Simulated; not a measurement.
Timings for SiPF: PBE0 and CCSD(T)

SiPF has 3 atoms, and is taken here as neutral and with spin multiplicity 1. A run at the CCSD(T)/def2-TZVPP level (115 basis functions) finished in 5.4 s, on 1 thread of an Arm Neoverse V2. Every run below took under ten seconds.

Neighbour distances: Si–P 2.11 Å, P–F 1.89 Å, Si–F 1.90 Å. Single points, computed with an electronic-structure code. Each run used 1 thread of an Arm Neoverse V2.

Method   Basis                       Energy (hartree)  Correlation energy (hartree)  HOMO–LUMO gap (eV)  Dipole (D)  Wall time  Notes
PBE0     def2-TZVPD (126 functions)  −730.34521        –                             3.97                1.31        3.3 s      also forces
CCSD(T)  def2-TZVPP (115 functions)  −729.63554        −0.53262                      –                   –           5.4 s      11 frozen orbitals

No ratio is drawn from the two times, since the runs differ in settings.

The CCSD(T)/def2-TZVPP run was launched with:
    dft run input.yaml --threads 1 --pin off --max-ram 2610MiB --events-out events.jsonl --progress --plain --runs-dir runs

Each time is the wall time of a single run on a shared host, where other jobs can slow it. The program was a development build of December 2026, and later builds may differ in speed. Unless noted, its times include a search for a lower state from other starts. The results hold for the settings shown, and need not be converged.
